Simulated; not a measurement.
# The cost of calculations on Ge4Bi2O

The system is a crystal of composition Ge4Bi2O. A run at the r²SCAN level (7 atoms, 10×10×10 k mesh) took 1.8 min, on 1 thread of an Arm Neoverse V2.

Starting cell: 7 atoms, space group I4/mmm, edges of 8.232 Å, angles of 149.7°, 149.7° and 43.4°, 20.21 Å³ per atom. Relaxation of cell and atoms, computed with an electronic-structure code. Settings: plane waves to 420 eV with PAW; a 4×4×4 k mesh; no spin polarisation. PBE took 33 s on 1 thread of an Arm Neoverse V2. Result: relaxed volume 22.63 Å³/atom, no gap.

Another cell: 7 atoms, space group I4/mmm, edges of 8.347 Å, angles of 148.3°, 148.3° and 45.4°, 22.83 Å³ per atom. Single point with forces and stress, computed with an electronic-structure code. Settings: plane waves to 500 eV with PAW; a 10×10×10 k mesh; no spin polarisation. r²SCAN took 1.8 min on 1 thread of an Arm Neoverse V2. Result: no gap, pressure −1.5 GPa, largest force 0.111 eV/Å.

The r²SCAN run was launched with `dft run input.yaml --threads 1 --pin off --max-ram 2560MiB --backend cpu --events-out ev --progress --plain --runs-dir out`.

Each time is the wall time of a single run on a host shared with other jobs, which makes it rough. The times of the program are those of a development build of December 2026. The 4×4×4 mesh is coarse, and a denser one would cost more. Results belong to these settings; their convergence is not shown here.
